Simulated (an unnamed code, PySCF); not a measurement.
# What PBE and CCSDT(Q) cost for GeF

GeF has 2 atoms, and is taken here as neutral and with spin multiplicity 2. A run at the CCSDT(Q)/aug-cc-pVTZ level (105 basis functions) needed 38 s in the unnamed code, on one NVIDIA H100 GPU and 2 threads of an AMD EPYC 7R13 (Zen 3).

Neighbour distances: Ge–F 1.86 Å. Single points, computed with the unnamed code. Settings: unrestricted.

| Method | Basis | Energy (hartree) | Correlation energy (hartree) | Wall time | Hardware | Notes |
| --- | --- | --- | --- | --- | --- | --- |
| PBE | aug-cc-pVTZ (105 functions) | −2176.51063 | – | 13 s | 1 × NVIDIA H100 + 2 threads, AMD EPYC 7R13 (Zen 3) |  |
| r²SCAN | aug-cc-pVTZ (105 functions) | −2176.86033 | – | 12 s | 1 × NVIDIA H100 + 2 threads, AMD EPYC 7R13 (Zen 3) |  |
| HF | aug-cc-pVTZ (105 functions) | −2174.88665 | – | 1.8 s | 1 thread, AMD EPYC 7R13 (Zen 3) |  |
| B3LYP | aug-cc-pVTZ (105 functions) | −2176.96483 | – | 11 s | 1 × NVIDIA H100 + 2 threads, AMD EPYC 7R13 (Zen 3) |  |
| PBE0 | aug-cc-pVTZ (105 functions) | −2176.55486 | – | 11 s | 1 × NVIDIA H100 + 2 threads, AMD EPYC 7R13 (Zen 3) |  |
| ωB97M-V | aug-cc-pVTZ (105 functions) | −2176.78035 | – | 16 s | 1 × NVIDIA H100 + 2 threads, AMD EPYC 7R13 (Zen 3) |  |
| B2PLYP | aug-cc-pVTZ (105 functions) | −2176.45898 | – | 11 s | 1 × NVIDIA H100 + 2 threads, AMD EPYC 7R13 (Zen 3) | 15 frozen orbitals |
| MP2 | cc-pVDZ (41 functions) | −2175.02114 | −0.24705 | 0.57 s | 1 thread, Intel Xeon Platinum 8488C (Sapphire Rapids) | 15 frozen orbitals |
| RPA@PBE | aug-cc-pVTZ (105 functions) | −2175.39334 | −0.54712 | 17 s | 1 × NVIDIA H100 + 2 threads, AMD EPYC 7R13 (Zen 3) | 15 frozen orbitals |
| CCSD(T) | aug-cc-pVTZ (105 functions) | −2175.24508 | −0.35841 | 12 s | 1 × NVIDIA H100 + 2 threads, AMD EPYC 7R13 (Zen 3) | 15 frozen orbitals |
| CCSDT(Q) | aug-cc-pVTZ (105 functions) | −2175.24614 | −0.35947 | 38 s | 1 × NVIDIA H100 + 2 threads, AMD EPYC 7R13 (Zen 3) | 15 frozen orbitals |

No ratio to PBE/aug-cc-pVTZ is drawn for the higher levels, because of different hardware or settings or searches for a lower state. CCSDT(Q)/aug-cc-pVTZ lies 1.06 millihartree below CCSD(T)/aug-cc-pVTZ. A busy host probably lengthened several of these runs.

Another geometry was used too. Neighbour distances: Ge–F 1.76 Å. Single points, computed with PySCF 2.14.0. Settings: def2-TZVPPD (94 functions); unrestricted; density fitting. Each one ran with 1 thread of an Intel Xeon at 2.5 GHz (Skylake/Cascade Lake).

| Method | Energy (hartree) | Dipole (D) | Notes |
| --- | --- | --- | --- |
| PBE-D4 | −2176.47980 | 1.64 |  |
| r²SCAN-D4 | −2176.83059 | 1.66 |  |
| B3LYP-D4 | −2176.93452 | 1.85 |  |
| PBE-QIDH | −2176.12853 | – | 15 frozen orbitals |

Neighbour distances: Ge–F 1.76 Å. Single points, run with the unnamed code. Each run used 1 thread of an Arm Neoverse V2.

| Method | Basis | Energy (hartree) | Wall time | Notes |
| --- | --- | --- | --- | --- |
| PBE | cc-pVDZ (41 functions) | −2176.39747 | 1.1 s | unrestricted |
| FIC-NEVPT4(SD)(1,3) | STO-3G (23 functions) | −2149.77034 | 0.80 s | frozen core; restricted open-shell |

No ratio is drawn from the two times, since the runs differ in settings.

The CCSDT(Q)/aug-cc-pVTZ run was launched with `dft run in.yaml --threads 2 --pin off --events-out ev --progress --plain --max-ram 24576MiB --backend cuda --devices 0, --max-vram 18GiB`.

Times are wall-clock times, each measured once on a host shared with other jobs, which makes it rough. Other jobs may have used the GPU too. The times of the unnamed code are those of a development build of December 2026. Unless noted, its times include a search for a lower state from other starts. Results belong to these settings; their convergence is not shown here.
